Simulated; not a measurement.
# The cost of calculations on C19H15Br

C19H15Br has 35 atoms, and is taken here as neutral and with spin multiplicity 1. A run at the RPA@PBE/def2-SVP level (373 basis functions) needed 20 s, on one NVIDIA H100 GPU and 2 threads of an AMD EPYC 7R13 (Zen 3), building on an earlier run. Every run below took under a minute.

Neighbour distances: C–Br 2.06 Å, C–C 1.39 to 1.52 Å, C–H 1.09 Å. Single points, run with an electronic-structure code. Each run used one NVIDIA H100 GPU and 2 threads of an AMD EPYC 7R13 (Zen 3).

| Method | Basis | Energy (hartree) | Correlation energy (hartree) | HOMO–LUMO gap (eV) | Dipole (D) | Wall time | Notes |
| --- | --- | --- | --- | --- | --- | --- | --- |
| PBE-D4 | def2-SVP (373 functions) | −3305.10142 | – | 3.67 | – | 21 s | no search from other starts; started from an earlier run |
| r²SCAN-D4 | def2-TZVP (727 functions) | −3307.04405 | – | 3.98 | 2.36 | 16 s | no search from other starts; density fitting; started from an earlier run; also forces |
| HF | STO-3G (128 functions) | −3264.03764 | – | 12.92 | – | 17 s | no search from other starts |
| PBE0-D4 | def2-SVP (373 functions) | −3305.26343 | – | 5.57 | – | 19 s | no search from other starts; started from an earlier run |
| B2PLYP | cc-pVDZ (368 functions) | −3306.00482 | – | – | – | 35 s | 28 frozen orbitals; also forces |
| MP2 | def2-SVP (373 functions) | −3302.51702 | −2.72747 | – | – | 17 s | 28 frozen orbitals; no search from other starts; started from an earlier run |
| RPA@PBE | def2-SVP (373 functions) | −3303.83974 | −4.18843 | – | – | 20 s | 28 frozen orbitals; no search from other starts; started from an earlier run |

No ratio to PBE-D4/def2-SVP is drawn for the higher levels, because of different settings or a start from an earlier run. A busy host probably lengthened these runs.

The RPA@PBE/def2-SVP run was launched with `dft run in.yaml --threads 2 --pin off --events-out ev --progress --plain --max-ram 32768MiB --backend cuda --devices 0, --max-vram 18GiB`.

Times are wall-clock times, each measured once on a host shared with other jobs, which makes it rough. Other jobs may have used the GPU too. The times of the program are those of a development build of December 2026. Unless noted, its times include a search for a lower state from other starts. The results hold for the settings shown, and need not be converged.
